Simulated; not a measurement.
# Timings for C3H10N2: LDA, CCSD(T) and more

C3H10N2 (SMILES CN(C)CN) has 15 atoms, and is taken here as neutral and with spin multiplicity 1. A run at the CCSD(T)/def2-TZVPP level (295 basis functions) took 7.9 min, on 4 threads of a virtual AMD Turin. Every run below took under ten minutes.

Neighbour distances: C–N 1.44 to 1.46 Å, N–H 1.01 Å, C–H 1.09 to 1.11 Å. Single points, run with an electronic-structure code. Each run used 4 threads of a virtual AMD Turin.

| Method | Basis | Energy (hartree) | Correlation energy (hartree) | HOMO–LUMO gap (eV) | Dipole (D) | Wall time | Notes |
| --- | --- | --- | --- | --- | --- | --- | --- |
| LDA | def2-TZVPP (295 functions) | −227.87717 | – | 5.14 | – | 1.8 s |  |
| BLYP-D4 | def2-TZVPP (295 functions) | −229.82186 | – | 5.12 | – | 2.4 s |  |
| B97M-V | def2-TZVPP (295 functions) | −229.89572 | – | 5.81 | – | 7.5 s |  |
| r²SCAN-D4 | def2-TZVPP (295 functions) | −229.77620 | – | 6.17 | 1.16 | 4.2 s | also forces |
| HSE06-D4 | def2-TZVPP (295 functions) | −229.63251 | – | 6.62 | – | 3.5 s |  |
| PBE0-D4 | def2-TZVPP (295 functions) | −229.64662 | – | 7.39 | – | 3.0 s |  |
| ωB97X-V | def2-TZVPP (295 functions) | −229.84658 | – | 11.65 | – | 7.5 s |  |
| PBE-QIDH | def2-TZVPP (295 functions) | −229.60892 | – | – | – | 6.0 s | 5 frozen orbitals |
| MP2 | def2-QZVPP (585 functions) | −229.42655 | −1.02463 | – | – | 32 s | 5 frozen orbitals |
| RPA@PBE | def2-TZVPP (295 functions) | −229.92238 | −1.58246 | – | – | 6.0 s | 5 frozen orbitals |
| CCSD(T) | def2-TZVPP (295 functions) | −229.43870 | −1.04806 | – | – | 7.9 min | 5 frozen orbitals |

At the same numerical settings on the same kind of machine, PBE-QIDH/def2-TZVPP took about 3.3 times as long as LDA/def2-TZVPP, RPA@PBE/def2-TZVPP about 3.3 times and CCSD(T)/def2-TZVPP about 260 times. No ratio to LDA/def2-TZVPP is drawn for r²SCAN-D4/def2-TZVPP or MP2/def2-QZVPP, since the runs differ in settings.

Times are wall-clock times, each measured once on a shared host, where other jobs can slow it. The program was a development build of December 2026, and later builds may differ in speed. Unless noted, its times include a search for a lower state from other starts. The results hold for the settings shown, and need not be converged.
